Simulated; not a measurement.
# The cost of calculations on BeCd15S16

The system is a supercell of composition BeCd15S16 with a charge of −1 per cell. A run at the HSE06 level (32 atoms, 1×1×1 shifted k mesh) finished in 4.6 min, on 8 threads of an Arm Neoverse V1, building on an earlier run. Every run below took under five minutes.

Cell: 32 atoms, edges of 8.328, 8.328 and 13.535 Å, angles of 90°, 90° and 120°, 25.40 Å³ per atom. Single points with forces, computed with an electronic-structure code. Settings: a 1×1×1 shifted k mesh; spin-polarised; total moment held. Each one ran with 8 threads of an Arm Neoverse V1.
- LDA (plane waves to 420 eV with PAW (an earlier set)): 16 s; gap 0.05 eV, largest force 0.258 eV/Å, net moment 1.00 μB
- PBE (plane waves to 550 eV with PAW (an earlier set)): 23 s; gap 0.08 eV, largest force 0.012 eV/Å, net moment 1.00 μB
- r²SCAN (plane waves to 500 eV with PAW (an earlier set)): 37 s; gap 0.11 eV, largest force 0.102 eV/Å, net moment 1.00 μB
- HSE06 (plane waves to 420 eV with PAW (an earlier set); started from an earlier run; also populations, field gradients and analysis of states): 4.6 min; largest force 0.136 eV/Å

No ratio to PBE is drawn for r²SCAN or HSE06, since the runs differ in settings. At one k point in this cell, the results of HSE06 may be off.

The HSE06 run was launched with `dft run input.yaml --threads 8 --pin off --max-ram 19783MiB --backend cpu --events-out ev --progress --plain --runs-dir out`.

Times are wall-clock times, each measured once on a shared host, where other jobs can slow it. The times of the program are those of a development build of December 2026. With spin, its times can include a search for a lower state. Gaps lie between the cell's highest filled and lowest empty level on the k mesh. The 1×1×1 mesh is coarse, and a denser one would cost more. The results hold for the settings shown, and need not be converged.
